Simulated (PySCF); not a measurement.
# Timings for C7H11DyO2: revPBE and CAM-B3LYP

C7H11DyO2 has 21 atoms, and is taken here with a charge of +1 and with spin multiplicity 1. A run at the CAM-B3LYP level (211 basis functions) took 38 s in PySCF, on 4 threads of an Arm Neoverse V1, building on an earlier run.

Neighbour distances include: Dy–O 1.94 Å, Dy–C 2.54 to 3.34 Å, C–O 1.41 Å, C–C 1.41 to 1.43 Å. Single points with forces, computed with PySCF 2.14.0. Settings: Dy lcecp-2-SVP with ECP54, C def2-SVP, H def2-SVP, O def2-SVP (211 functions); density fitting; 8 f electrons in the core, outside the multiplicity; started from an earlier run. Each one ran with 4 threads of an Arm Neoverse V1.
- revPBE: 30 s; energy −467.34522 hartree, HOMO–LUMO gap 2.56 eV
- CAM-B3LYP: 38 s; energy −467.16827 hartree, HOMO–LUMO gap 6.53 eV

No ratio is drawn from the two times, because of a start from an earlier run.

The CAM-B3LYP run was launched with `OMP_NUM_THREADS=4 python run.py`.

Each time is the wall time of a single run on a host shared with other jobs, which makes it rough. The results hold for the settings shown, and need not be converged.
